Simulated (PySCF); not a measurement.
# The cost of calculations on CHF6Si

CHF6Si has 9 atoms, and is taken here as neutral and with spin multiplicity 2. A run at the CCSD(T)/def2-SVP level (121 basis functions) needed 11 min in PySCF, on 2 threads of an Intel Xeon 6975P-C (Granite Rapids).

Neighbour distances: Si–F 1.58 Å, C–F 1.32 Å, Si–H 1.65 Å. No bond of normal length joins SiHF3 and CF3, which come within 1.49 Å. The geometry comes from a search for a transition state. Single points, run with PySCF 2.14.0. Settings: unrestricted; density fitting.

| Method | Basis | Energy (hartree) | Correlation energy (hartree) | Dipole (D) | Wall time | Hardware | Notes |
| --- | --- | --- | --- | --- | --- | --- | --- |
| PBE-D4 | def2-TZVPP (273 functions) | −926.93343 | – | 0.79 | 34 s | 2 threads, Intel Xeon Platinum 8488C (Sapphire Rapids) |  |
| SVWN5 | def2-TZVPP (273 functions) | −922.42583 | – | 0.81 | 34 s | 2 threads, Intel Xeon Platinum 8488C (Sapphire Rapids) |  |
| r²SCAN-D4 | def2-TZVPP (273 functions) | −927.40139 | – | 0.70 | 44 s | 2 threads, Intel Xeon 6975P-C (Granite Rapids) |  |
| B3LYP-D4 | def2-TZVPP (273 functions) | −927.70888 | – | 0.70 | 37 s | 2 threads, Intel Xeon Platinum 8488C (Sapphire Rapids) |  |
| PBE0-D4 | def2-TZVPP (273 functions) | −926.95175 | – | 0.72 | 5.1 min | 2 threads, Intel Xeon 6975P-C (Granite Rapids) |  |
| ωB97M-V | def2-TZVPP (273 functions) | −927.50923 | – | 0.70 | 3.1 min | 2 threads, Intel Xeon Platinum 8488C (Sapphire Rapids) |  |
| PBE-QIDH | def2-TZVPP (273 functions) | −926.78478 | – | – | 7.4 min | 2 threads, Intel Xeon Platinum 8488C (Sapphire Rapids) | 12 frozen orbitals |
| MP2 | def2-TZVPP (273 functions) | −926.19459 | −1.75172 | – | 3.1 min | 2 threads, Intel Xeon Platinum 8488C (Sapphire Rapids) | 12 frozen orbitals |
| CCSD(T) | def2-SVP (121 functions) | −924.87298 | −1.36542 | – | 11 min | 2 threads, Intel Xeon 6975P-C (Granite Rapids) | 12 frozen orbitals |

With matching settings and hardware, ωB97M-V/def2-TZVPP took about 5.5 times as long as PBE-D4/def2-TZVPP, PBE-QIDH/def2-TZVPP about 13 times and MP2/def2-TZVPP about 5.5 times. No ratio to PBE-D4/def2-TZVPP is drawn for r²SCAN-D4/def2-TZVPP, PBE0-D4/def2-TZVPP or CCSD(T)/def2-SVP, since the runs differ in hardware or settings.

The CCSD(T)/def2-SVP run was launched with `python input.py`.

Times are wall-clock times, each measured once on a shared host, where other jobs can slow it. The results hold for the settings shown, and need not be converged.
